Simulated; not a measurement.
# What BLYP and CCSD(T) cost for GaGeH4OF

GaGeH4OF (SMILES [F][GaH][O][GeH3]) has 8 atoms, and is taken here as neutral and with spin multiplicity 1. A run at the CCSD(T)/def2-TZVPP level (214 basis functions) took 39 s, on 4 threads of an AMD EPYC 9R45 (Zen 5).

Neighbour distances include: Ga–F 1.76 Å, Ge–O 1.78 Å, Ga–O 1.76 Å, Ge–H 1.54 Å. Single points, computed with an electronic-structure code. Each one ran with 4 threads of an AMD EPYC 9R45 (Zen 5).

| Method | Basis | Energy (hartree) | Correlation energy (hartree) | HOMO–LUMO gap (eV) | Dipole (D) | Wall time | Notes |
| --- | --- | --- | --- | --- | --- | --- | --- |
| BLYP-D4 | def2-TZVPP (214 functions) | −4179.60342 | – | 5.41 | – | 0.65 s |  |
| revPBE-D4 | def2-TZVPP (214 functions) | −4179.13809 | – | 5.54 | – | 0.60 s |  |
| B97M-V | def2-TZVPP (214 functions) | −4178.67805 | – | 5.97 | – | 1.9 s |  |
| r²SCAN-D4 | def2-TZVPP (214 functions) | −4179.39512 | – | 6.14 | 1.20 | 1.4 s | also forces |
| CAM-B3LYP-D4 | def2-TZVPP (214 functions) | −4179.69194 | – | 10.00 | – | 1.2 s |  |
| HSE06-D4 | def2-TZVPP (214 functions) | −4178.78992 | – | 6.96 | – | 1.1 s |  |
| PBE0-D4 | def2-TZVPP (214 functions) | −4178.79782 | – | 7.73 | – | 0.95 s |  |
| PBE-QIDH | def2-TZVPP (214 functions) | −4178.11447 | – | – | – | 1.6 s | 20 frozen orbitals |
| MP2 | def2-QZVPP (412 functions) | −4177.03807 | −1.52970 | – | – | 6.5 s | 20 frozen orbitals |
| RPA@PBE | def2-TZVPP (214 functions) | −4176.83103 | −1.50781 | – | – | 1.6 s | 20 frozen orbitals |
| CCSD(T) | def2-TZVPP (214 functions) | −4176.43355 | −1.01735 | – | – | 39 s | 20 frozen orbitals |

With matching settings and hardware, PBE-QIDH/def2-TZVPP took about 0.87 times as long as B97M-V/def2-TZVPP, RPA@PBE/def2-TZVPP about 0.82 times and CCSD(T)/def2-TZVPP about 20 times. A ratio under one can come from fewer iterations or a quieter host. No ratio to B97M-V/def2-TZVPP is drawn for PBE0-D4/def2-TZVPP or MP2/def2-QZVPP, because of different settings or a very short run.

The CCSD(T)/def2-TZVPP run was launched with `dft run in.yaml --threads 4 --pin off --events-out ev --progress --plain --max-ram 10444MiB`.

Each time is the wall time of a single run on a host shared with other jobs, which makes it rough. The program was a development build of December 2026, and later builds may differ in speed. Unless noted, its times include a search for a lower state from other starts. The results hold for the settings shown, and need not be converged.
